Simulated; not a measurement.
How long does PBE0 take for CH4LiSi?

CH4LiSi has 7 atoms, and is taken here as neutral and with spin multiplicity 2. A geometry optimisation at the PBE0-D4/def2-TZVP level (106 basis functions) took 64 s, on 2 threads of an Arm Neoverse V1.

Neighbour distances at the start include: Si–C 2.02 Å, Li–Si 2.26 Å, Li–C 2.33 Å, Si–H 1.53 Å. Geometry optimisation, run with an electronic-structure code. Settings: def2-TZVP (106 functions); unrestricted. PBE0-D4 took 64 s on 2 threads of an Arm Neoverse V1. Result: energy −337.31201 hartree, dipole 5.96 D.

Neighbour distances at the start include: Si–C 1.79 Å, Li–Si 2.49 Å, Li–C 2.08 Å, Si–H 1.49 Å. Geometry optimisation, run with an electronic-structure code. Settings: def2-SVP (61 functions); unrestricted. PBE-D4 took 32 s on 2 threads of an Arm Neoverse V1. Result: energy −337.10666 hartree, dipole 5.50 D.

The PBE0-D4/def2-TZVP run was launched with:
    dft run in.yaml --threads 2 --pin off --events-out ev --progress --plain --max-ram 4352MiB

Each time is the wall time of a single run on a host shared with other jobs, which makes it rough. The times of the program are those of a development build of December 2026. Unless noted, its times include a search for a lower state from other starts. Results belong to these settings; their convergence is not shown here.
